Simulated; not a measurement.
# How long does CCSD(T) take for C3H9AlO?

C3H9AlO (SMILES CC[CH](O)[AlH2]) has 14 atoms, and is taken here as neutral and with spin multiplicity 1. A run at the CCSD(T)/def2-TZVPP level (292 basis functions) needed 4.8 min, on 4 threads of an Arm Neoverse V1. Every run below took under five minutes.

Neighbour distances include: Al–C 1.98 Å, C–O 1.43 Å, C–C 1.52 to 1.53 Å, Al–H 1.59 Å. Single points, computed with an electronic-structure code. Each one ran with 4 threads of an Arm Neoverse V1.

| Method | Basis | Energy (hartree) | Correlation energy (hartree) | HOMO–LUMO gap (eV) | Dipole (D) | Wall time | Notes |
| --- | --- | --- | --- | --- | --- | --- | --- |
| PBE-D4 | def2-TZVPP (292 functions) | −437.05577 | – | 3.91 | 1.88 | 3.6 s | also forces |
| r²SCAN-D4 | def2-TZVPP (292 functions) | −437.29791 | – | 4.48 | 1.91 | 6.5 s | also forces |
| B3LYP-D4 | def2-TZVPP (292 functions) | −437.48843 | – | 5.54 | 1.90 | 7.0 s | also forces |
| PBE0-D4 | def2-TZVPP (292 functions) | −437.10145 | – | 5.95 | – | 3.9 s |  |
| ωB97X-V | def2-TZVPP (292 functions) | −437.34231 | – | 10.20 | – | 11 s |  |
| B2PLYP | def2-TZVPP (292 functions) | −437.15532 | – | – | – | 8.0 s | 9 frozen orbitals |
| MP2 | def2-QZVPP (568 functions) | −436.60043 | −0.90922 | – | – | 40 s | 9 frozen orbitals |
| CCSD(T) | def2-TZVPP (292 functions) | −436.60982 | −0.93505 | – | – | 4.8 min | 9 frozen orbitals |

On like hardware and at like settings, r²SCAN-D4/def2-TZVPP took about 1.8 times as long as PBE-D4/def2-TZVPP, and B3LYP-D4/def2-TZVPP about 1.9 times. No ratio to PBE-D4/def2-TZVPP is drawn for the other higher levels, since the runs differ in settings.

The CCSD(T)/def2-TZVPP run was launched with `dft run in.yaml --threads 4 --pin off --events-out ev --progress --plain --max-ram 10444MiB`.

Each time is the wall time of a single run on a shared host, where other jobs can slow it. The times of the program are those of a development build of December 2026. Unless noted, its times include a search for a lower state from other starts. Results belong to these settings; their convergence is not shown here.
